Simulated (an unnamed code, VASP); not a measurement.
How long does HSE06 take for SrSnO3?

The system is a periodic cell of composition SrSnO3. A run at the HSE06 level (40 atoms, 1×1×1 k mesh) took 3.3 min in VASP, on one NVIDIA H100 GPU and 1 MPI rank on an AMD EPYC 7R13 (Zen 3).

Cell: 40 atoms, edges of 8.087 Å, angles of 90°, 13.22 Å³ per atom. Single point with forces and stress, computed with VASP 6.6.1. Settings: plane waves to 520 eV with PAW (O, Sn_d, Sr_sv); a 1×1×1 k mesh; no spin polarisation. HSE06 (PRECFOCK = Fast) took 3.3 min on one NVIDIA H100 GPU and 1 MPI rank on an AMD EPYC 7R13 (Zen 3). Result: gap 3.62 eV, pressure 0.0 GPa, largest force 0.120 eV/Å.

The time of HSE06 includes a first step with PBE, which took 32 s.

Starting cell: 40 atoms, space group P1, edges of 8.124 Å, angles of 90°, 13.41 Å³ per atom. Relaxation of the atoms and part of the cell, computed with the unnamed code. Further output: populations. Settings: plane waves to 420 eV with PAW; a 1×1×1 shifted k mesh; no spin polarisation; symmetry off; PBEsol. Result: relaxed volume 13.22 Å³/atom, gap 3.07 eV.

Each step of the HSE06 run was launched with:
    mpirun -np 1 vasp_gam > vasp.out

Times are wall-clock times, each measured once on a shared host, where other jobs can slow it. Other jobs may have used the GPU too. Gaps are read on the k mesh, which can miss the band edges. The 1×1×1 mesh is coarse, and a denser one would cost more. The results hold for the settings shown, and need not be converged.
